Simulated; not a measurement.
# C4H8AlNS at 3 levels of theory: results, times and hardware

C4H8AlNS (SMILES C#[C][Al]([NH]C)[S]C) has 15 atoms, and is taken here as neutral and with spin multiplicity 1. A run at the CCSD(T)/def2-SVP level (146 basis functions) took 24 s, on 4 threads of an Arm Neoverse V1.

Neighbour distances include: Al–S 2.18 Å, C–S 1.84 Å, Al–N 1.77 Å, Al–C 1.91 Å. Single points, computed with an electronic-structure code. Hardware for each run: 4 threads of an Arm Neoverse V1.
- MP2 (def2-TZVPP, 351 functions; 15 frozen orbitals): 9.3 s; energy −851.26883 hartree, correlation energy −1.10990 hartree
- CCSD(T) (def2-SVP, 146 functions; 15 frozen orbitals): 24 s; energy −850.68699 hartree, correlation energy −0.99168 hartree

No ratio is drawn from the two times, since the runs differ in settings.

Another geometry was used too. Neighbour distances include: Al–S 2.21 Å, C–S 1.83 Å, Al–N 1.78 Å, Al–C 1.95 Å. Single point, run with an electronic-structure code. Settings: def2-SVP (146 functions); no search from other starts. r²SCAN-D4 took 2.0 s on 4 threads of an Arm Neoverse V1. Result: energy −852.08706 hartree.

The CCSD(T)/def2-SVP run was launched with `dft run input.yaml --threads 4 --pin off --max-ram 7830MiB --events-out events.jsonl --progress --plain --runs-dir runs`.

Times are wall-clock times, each measured once on a host shared with other jobs, which makes it rough. The program was a development build of December 2026, and later builds may differ in speed. Unless noted, its times include a search for a lower state from other starts. The results hold for the settings shown, and need not be converged.
